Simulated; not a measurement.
# How long does r²SCAN take for C3H3FLiNa?

C3H3FLiNa has 9 atoms, and is taken here as neutral and with spin multiplicity 1. A run at the r²SCAN-D4/def2-SVP level (95 basis functions) needed 1.9 s, on 2 threads of an Arm Neoverse V2. Every run below took under ten seconds.

Neighbour distances include: Na–F 1.88 Å, Na–C 2.45 to 3.01 Å, Na–Li 2.62 Å, C–C 1.28 to 1.32 Å. Single points, run with an electronic-structure code. Each one ran with 2 threads of an Arm Neoverse V2.

| Method | Basis | Energy (hartree) | Wall time | Notes |
| --- | --- | --- | --- | --- |
| r²SCAN-D4 | def2-SVP (95 functions) | −385.44950 | 1.9 s | no search from other starts |
| HF | STO-3G (37 functions) | −379.19132 | 0.14 s |  |

No cost ratio is given, since the runs differ in settings.

The r²SCAN-D4/def2-SVP run was launched with `dft run input.yaml --threads 2 --pin off --max-ram 4350MiB --events-out events.jsonl --progress --plain --runs-dir runs`.

Times are wall-clock times, each measured once on a host shared with other jobs, which makes it rough. The program was a development build of December 2026, and later builds may differ in speed. Unless noted, its times include a search for a lower state from other starts. The results hold for the settings shown, and need not be converged.
